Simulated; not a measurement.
CH2ClFOSi at 11 levels of theory: results, times and hardware

CH2ClFOSi (SMILES FC1(Cl)O[SiH2]1) has 7 atoms, and is taken here as neutral and with spin multiplicity 1. A run at the CCSD(T)/def2-TZVPP level (205 basis functions) needed 98 s, on 2 threads of an Arm Neoverse V2. Every run below took under five minutes.

Neighbour distances include: C–Cl 1.76 Å, Si–O 1.69 Å, Si–C 1.82 Å, C–F 1.34 Å. Single points, computed with an electronic-structure code. Each run used 2 threads of an Arm Neoverse V2.

Method     Basis                       Energy (hartree)  Correlation energy (hartree)  HOMO–LUMO gap (eV)  Dipole (D)  Wall time  Notes
LDA        def2-TZVPP (205 functions)  −960.00816        –                             4.32                –           1.3 s
revPBE-D4  def2-TZVPP (205 functions)  −963.96803        –                             4.38                –           2.2 s
B97M-V     def2-TZVPP (205 functions)  −963.90780        –                             4.82                –           9.5 s
r²SCAN-D4  def2-TZVPP (205 functions)  −964.00889        –                             4.85                3.13        5.5 s      also forces
HSE06-D4   def2-TZVPP (205 functions)  −963.64940        –                             5.69                –           3.4 s
LC-ωPBE    def2-TZVPP (205 functions)  −963.81604        –                             11.33               –           2.8 s
PBE0-D4    def2-TZVPP (205 functions)  −963.67293        –                             6.47                –           3.2 s
PBE-QIDH   def2-TZVPP (205 functions)  −963.46725        –                             –                   –           6.0 s      13 frozen orbitals
MP2        def2-QZVPP (371 functions)  −962.90817        −1.02993                      –                   –           17 s       13 frozen orbitals
RPA@PBE    def2-TZVPP (205 functions)  −963.27173        −1.49675                      –                   –           5.5 s      13 frozen orbitals
CCSD(T)    def2-TZVPP (205 functions)  −962.86269        −1.01610                      –                   –           98 s       13 frozen orbitals

On like hardware and at like settings, PBE-QIDH/def2-TZVPP took about 4.6 times as long as LDA/def2-TZVPP, RPA@PBE/def2-TZVPP about 4.2 times and CCSD(T)/def2-TZVPP about 75 times. No ratio to LDA/def2-TZVPP is drawn for r²SCAN-D4/def2-TZVPP or MP2/def2-QZVPP, since the runs differ in settings.

The CCSD(T)/def2-TZVPP run was launched with:
    dft run in.yaml --threads 2 --pin off --events-out ev --progress --plain --max-ram 4352MiB

Each time is the wall time of a single run on a shared host, where other jobs can slow it. The program was a development build of December 2026, and later builds may differ in speed. Unless noted, its times include a search for a lower state from other starts. Results belong to these settings; their convergence is not shown here.
